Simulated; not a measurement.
# What r²SCAN and CCSD(T) cost for C5H5FO2

C5H5FO2 (SMILES COc1occc1F) has 13 atoms, and is taken here as neutral and with spin multiplicity 1. A run at the CCSD(T)/def2-SVP level (137 basis functions) finished in 62 s, on 2 threads of an Arm Neoverse V2.

Neighbour distances: C–F 1.33 Å, C–O 1.33 to 1.41 Å, C–C 1.36 to 1.43 Å, C–H 1.09 to 1.10 Å. Single points, computed with an electronic-structure code. Each run used 2 threads of an Arm Neoverse V2.

| Method | Basis | Energy (hartree) | Correlation energy (hartree) | Wall time | Notes |
| --- | --- | --- | --- | --- | --- |
| MP2 | def2-TZVPP (318 functions) | −443.03034 | −1.50364 | 17 s | 8 frozen orbitals |
| CCSD(T) | def2-SVP (137 functions) | −442.28533 | −1.27914 | 62 s | 8 frozen orbitals |

No cost ratio is given, since the runs differ in settings.

Another geometry was used too. Neighbour distances: C–F 1.34 Å, C–O 1.34 to 1.42 Å, C–C 1.36 to 1.42 Å, C–H 1.07 to 1.09 Å. Single point, run with an electronic-structure code. Settings: def2-SVP (137 functions); no search from other starts. r²SCAN-D4 took 3.6 s on 2 threads of an Arm Neoverse V2. Result: energy −443.20981 hartree, HOMO–LUMO gap 4.68 eV.

The CCSD(T)/def2-SVP run was launched with `dft run input.yaml --threads 2 --pin off --max-ram 5220MiB --events-out events.jsonl --progress --plain --runs-dir runs`.

Each time is the wall time of a single run on a shared host, where other jobs can slow it. The times of the program are those of a development build of December 2026. Unless noted, its times include a search for a lower state from other starts. Results belong to these settings; their convergence is not shown here.
